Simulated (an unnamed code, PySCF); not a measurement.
# CHBrO: results and run times by method

CHBrO has 4 atoms, and is taken here with a charge of +1 and with spin multiplicity 2. A run at the MP2/aug-cc-pVTZ level (174 basis functions) finished in 66 s in PySCF, on 1 thread of an Arm Neoverse V2.

Neighbour distances: C–Br 1.94 Å, C–O 1.18 Å, C–H 1.11 Å. Single point, computed with the unnamed code. Settings: def2-TZVPD (143 functions); unrestricted. PBE0 result: energy −2687.29156 hartree.

Another geometry was used too. Neighbour distances: C–Br 1.93 Å, C–O 1.18 Å, C–H 1.09 Å. Single point, computed with PySCF 2.14.0. Settings: aug-cc-pVTZ (174 functions); unrestricted. MP2 (11 frozen orbitals) took 66 s on 1 thread of an Arm Neoverse V2. Result: energy −2686.00381 hartree, correlation energy −0.56399 hartree.

The MP2/aug-cc-pVTZ run was launched with `OMP_NUM_THREADS=1 python input.py`.

Times are wall-clock times, each measured once on a shared host, where other jobs can slow it. The unnamed code was a development build of December 2026. Results belong to these settings; their convergence is not shown here.
